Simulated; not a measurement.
Timings for Ge2Br4: PBE, MP2 and more

Ge2Br4 has 6 atoms, and is taken here as neutral and with spin multiplicity 1. A run at the MP2/def2-TZVP level (288 basis functions) took 21 s, on 4 threads of an Arm Neoverse V2, building on an earlier run. Every run below took under a minute.

Neighbour distances: Ge–Br 2.34 to 2.65 Å, Ge–Ge 2.62 Å. Single points, computed with an electronic-structure code. Settings: def2-TZVP (288 functions); no search from other starts; started from an earlier run. Each one ran with 4 threads of an Arm Neoverse V2.

Method     Energy (hartree)  Correlation energy (hartree)  HOMO–LUMO gap (eV)  Dipole (D)  Wall time  Notes
PBE-D4     −14448.68509      –                             2.82                2.13        7.0 s      also forces
revPBE-D4  −14449.65790      –                             2.85                –           5.5 s
r²SCAN-D4  −14450.76080      –                             3.13                –           12 s
PBE0-D4    −14449.13277      –                             4.43                –           20 s
B2PLYP     −14448.56192      –                             –                   –           24 s       54 frozen orbitals
MP2        −14442.15233      −1.56826                      –                   –           21 s       54 frozen orbitals

No ratio to PBE-D4 is drawn for the higher levels, since the runs differ in settings.

The MP2 run was launched with:
    dft run in.yaml --threads 4 --pin off --events-out ev --progress --plain --max-ram 4787MiB

Times are wall-clock times, each measured once on a host shared with other jobs, which makes it rough. The times of the program are those of a development build of December 2026. Results belong to these settings; their convergence is not shown here.
